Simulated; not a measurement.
# The cost of calculations on SiNH4OF3

SiNH4OF3 has 10 atoms, and is taken here as neutral and with spin multiplicity 1. A geometry optimisation at the PBE0-D4/def2-SVP level (108 basis functions) finished in 45 s, on 2 threads of an Arm Neoverse V1.

Neighbour distances at the start: Si–F 1.60 to 1.61 Å, Si–N 1.76 Å, O–H 0.97 to 0.98 Å, N–H 1.02 Å. No bond of normal length joins SiNH2F3 and H2O, which come within 2.17 Å. Geometry optimisation, run with an electronic-structure code. Settings: def2-SVP (108 functions). PBE0-D4 took 45 s on 2 threads of an Arm Neoverse V1. Result: energy −720.66422 hartree, dipole 3.43 D.

Neighbour distances at the start: Si–F 1.64 to 1.65 Å, Si–N 1.78 Å, O–H 0.98 to 0.99 Å, N–H 1.03 Å. No bond of normal length joins SiNH2F3 and H2O, which come within 2.26 Å. Geometry optimisation, run with an electronic-structure code. Settings: cc-pVDZ (108 functions). BLYP-D4 took 20 s on 4 threads of an Arm Neoverse V2. Result: energy −721.57598 hartree, dipole 2.62 D.

The PBE0-D4/def2-SVP run was launched with `dft run input.yaml --threads 2 --pin off --max-ram 3072MiB --backend cpu --events-out ev --progress --plain --runs-dir out`.

Times are wall-clock times, each measured once on a shared host, where other jobs can slow it. The program was a development build of December 2026, and later builds may differ in speed. Unless noted, its times include a search for a lower state from other starts. The results hold for the settings shown, and need not be converged.
